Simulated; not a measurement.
# What PBE and HSE06 cost for Si31O

The system is a supercell of composition Si31O with a charge of +1 per cell. A run at the HSE06 level (32 atoms, 1×1×1 shifted k mesh) needed 30 s, on one NVIDIA H100 GPU and 2 threads of an AMD EPYC 7R13 (Zen 3), building on an earlier run.

Cell: 32 atoms, edges of 9.474 Å, angles of 109.5°, 20.46 Å³ per atom. Single points with forces, run with an electronic-structure code. Settings: a 1×1×1 shifted k mesh; spin-polarised; total moment held. Hardware for each run: one NVIDIA H100 GPU and 2 threads of an AMD EPYC 7R13 (Zen 3).
- PBE (plane waves to 550 eV with PAW (an earlier set)): 5.3 s; gap 0.32 eV, largest force 0.007 eV/Å, net moment 1.00 μB
- r²SCAN (plane waves to 500 eV with PAW (an earlier set)): 5.0 s; gap 0.57 eV, largest force 0.252 eV/Å, net moment 1.00 μB
- HSE06 (plane waves to 420 eV with PAW (an earlier set); started from an earlier run; also populations, field gradients and analysis of states): 30 s; gap 0.85 eV, largest force 0.293 eV/Å, net moment 1.00 μB

No ratio to PBE is drawn for r²SCAN or HSE06, since the runs differ in settings. At one k point in this cell, the results of HSE06 may be off.

Each time is the wall time of a single run on a shared host, where other jobs can slow it. Other jobs may have used the GPU too. The program was a development build of December 2026, and later builds may differ in speed. With spin, its times can include a search for a lower state. Gaps lie between the cell's highest filled and lowest empty level on the k mesh. The 1×1×1 mesh is coarse, and a denser one would cost more. Results belong to these settings; their convergence is not shown here.
